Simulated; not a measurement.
# GaNH5O2Cl: results and run times by method

GaNH5O2Cl has 10 atoms, and is taken here as neutral and with spin multiplicity 1. A geometry optimisation at the B3LYP/def2-SVP level (117 basis functions) took 46 s, on 4 threads of an Arm Neoverse V2.

Neighbour distances at the start: Ga–Cl 2.22 Å, Ga–O 1.78 Å, O–H 0.97 Å, N–H 1.02 to 1.04 Å. No bond of normal length joins GaH2O2Cl and NH3, which come within 2.58 Å. Geometry optimisation, computed with an electronic-structure code. Settings: def2-SVP (117 functions). B3LYP took 46 s on 4 threads of an Arm Neoverse V2. Result: energy −2592.92694 hartree, dipole 3.78 D.

Neighbour distances at the start: Ga–Cl 2.13 Å, Ga–O 1.76 to 1.78 Å, O–H 0.94 Å, N–H 1.00 to 1.03 Å. No bond of normal length joins GaH2O2Cl and NH3, which come within 2.22 Å. Geometry optimisation, computed with an electronic-structure code. Settings: def2-SVP (117 functions). HF took 44 s on 2 threads of an Arm Neoverse V1. Result: energy −2589.44652 hartree, dipole 4.02 D.

The B3LYP run was launched with `dft run input.yaml --threads 4 --pin off --max-ram 5120MiB --backend cpu --events-out ev --progress --plain --runs-dir out`.

Times are wall-clock times, each measured once on a host shared with other jobs, which makes it rough. The program was a development build of December 2026, and later builds may differ in speed. Unless noted, its times include a search for a lower state from other starts. The results hold for the settings shown, and need not be converged.
